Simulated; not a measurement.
Timings for C2H4BCl: LDA, CCSD(T) and more

C2H4BCl (SMILES ClC1BC1) has 8 atoms, and is taken here as neutral and with spin multiplicity 1. A run at the CCSD(T)/def2-TZVPP level (191 basis functions) finished in 16 s, on 2 threads of an Intel Xeon 6975P-C (Granite Rapids). Every run below took under a minute.

Neighbour distances include: C–Cl 1.76 Å, C–C 1.53 Å, B–C 1.52 to 1.53 Å, C–H 1.08 to 1.09 Å. Single points, run with an electronic-structure code. Each one ran with 2 threads of an Intel Xeon 6975P-C (Granite Rapids).

Method      Basis                       Energy (hartree)  Correlation energy (hartree)  HOMO–LUMO gap (eV)  Dipole (D)  Wall time  Notes
LDA         def2-TZVPP (191 functions)  −561.13955        –                             2.99                –           0.75 s
BLYP-D4     def2-TZVPP (191 functions)  −563.60411        –                             3.18                –           1.3 s
B97M-V      def2-TZVPP (191 functions)  −563.54747        –                             3.80                –           3.9 s
r²SCAN-D4   def2-TZVPP (191 functions)  −563.55453        –                             3.72                1.92        2.3 s      also forces
HF          cc-pVTZ-DK (180 functions)  −563.67770        –                             –                   2.17        1.6 s      also forces
HSE06-D4    def2-TZVPP (191 functions)  −563.35694        –                             4.64                –           1.7 s
PBE0-D4     def2-TZVPP (191 functions)  −563.37178        –                             5.43                –           1.4 s
r²SCAN0-D4  def2-TZVPP (191 functions)  −563.54383        –                             5.78                –           2.3 s
PBE-QIDH    def2-TZVPP (191 functions)  −563.26469        –                             –                   –           3.6 s      8 frozen orbitals
MP2         def2-QZVPP (361 functions)  −562.90748        −0.66177                      –                   –           11 s       8 frozen orbitals
RPA@PBE     def2-TZVPP (191 functions)  −563.22169        −1.03206                      –                   –           2.6 s      8 frozen orbitals
CCSD(T)     def2-TZVPP (191 functions)  −562.91285        −0.68461                      –                   –           16 s       8 frozen orbitals

On like hardware and at like settings, PBE-QIDH/def2-TZVPP took about 2.7 times as long as BLYP-D4/def2-TZVPP, RPA@PBE/def2-TZVPP about 2.0 times and CCSD(T)/def2-TZVPP about 12 times. No ratio to BLYP-D4/def2-TZVPP is drawn for r²SCAN-D4/def2-TZVPP or MP2/def2-QZVPP, since the runs differ in settings.

The CCSD(T)/def2-TZVPP run was launched with:
    dft run in.yaml --threads 2 --pin off --events-out ev --progress --plain --max-ram 4352MiB

Each time is the wall time of a single run on a shared host, where other jobs can slow it. The program was a development build of December 2026, and later builds may differ in speed. Unless noted, its times include a search for a lower state from other starts. Results belong to these settings; their convergence is not shown here.
